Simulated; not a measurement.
# The cost of calculations on C2H6Cl2GaN

C2H6Cl2GaN has 12 atoms, and is taken here with a charge of −1 and with spin multiplicity 2. A run at the r²SCAN50-D3(BJ)/cc-pVTZ level (285 basis functions) finished in 22 s, on 4 threads of an AMD EPYC 9R45 (Zen 5). Every run below took under a minute.

Neighbour distances: Ga–Cl 2.13 Å, Ga–N 1.80 Å, C–N 1.44 Å, C–H 1.09 to 1.10 Å. Single point with forces, run with an electronic-structure code. Settings: def2-SVPD (200 functions); unrestricted. r²SCAN+rVV10 took 8.0 s on 4 threads of an AMD EPYC 9R45 (Zen 5). Result: energy −2979.05350 hartree.

Another geometry was used too. Neighbour distances: Ga–Cl 2.66 Å, Ga–N 2.25 Å, C–N 1.80 Å. No bond of normal length joins its 7 pieces, which come within 1.36 Å. The geometry need not be a minimum. Single point with forces, run with an electronic-structure code. Settings: cc-pVTZ (285 functions); unrestricted; no search from other starts. r²SCAN50-D3(BJ) took 22 s on 4 threads of an AMD EPYC 9R45 (Zen 5). Result: energy −2979.51579 hartree.

The r²SCAN50-D3(BJ)/cc-pVTZ run was launched with `dft run in.yaml --threads 4 --pin off --events-out ev --progress --plain --max-ram 11315MiB`.

Times are wall-clock times, each measured once on a host shared with other jobs, which makes it rough. The program was a development build of December 2026, and later builds may differ in speed. Unless noted, its times include a search for a lower state from other starts. The results hold for the settings shown, and need not be converged.
